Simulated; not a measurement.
# What PBE and r²SCAN cost for Li15PbO8

The system is a supercell of composition Li15PbO8 with a charge of +1 per cell. A run at the r²SCAN level (24 atoms, 4×4×4 k mesh) took 39 s, on 1 thread of an AMD EPYC 7R43 (Zen 3). Every run below took under a minute.

Starting cell: 24 atoms, edges of 6.520 Å, angles of 60°, 8.16 Å³ per atom. Relaxation of the atoms, run with an electronic-structure code. Further output: populations, fields on a grid and field gradients. Settings: plane waves to 420 eV with PAW; a 4×4×4 k mesh; no spin polarisation. PBE took 58 s on 1 thread of an AMD EPYC 7R43 (Zen 3). Result: gap 1.99 eV.

Cell: 24 atoms, edges of 6.520 Å, angles of 60°, 8.16 Å³ per atom. Its atoms' positions may differ from those above. Single point with forces, stress, populations and field gradients, run with an electronic-structure code. Settings: plane waves to 500 eV with PAW; a 4×4×4 k mesh; no spin polarisation. r²SCAN took 39 s on 1 thread of an AMD EPYC 7R43 (Zen 3). Result: gap 2.37 eV, largest force 0.117 eV/Å.

The r²SCAN run was launched with `dft run input.yaml --threads 1 --pin off --max-ram 3072MiB --backend cpu --events-out ev --progress --plain --runs-dir out`.

Each time is the wall time of a single run on a shared host, where other jobs can slow it. The program was a development build of December 2026, and later builds may differ in speed. Gaps lie between the cell's highest filled and lowest empty level on the k mesh. The results hold for the settings shown, and need not be converged.
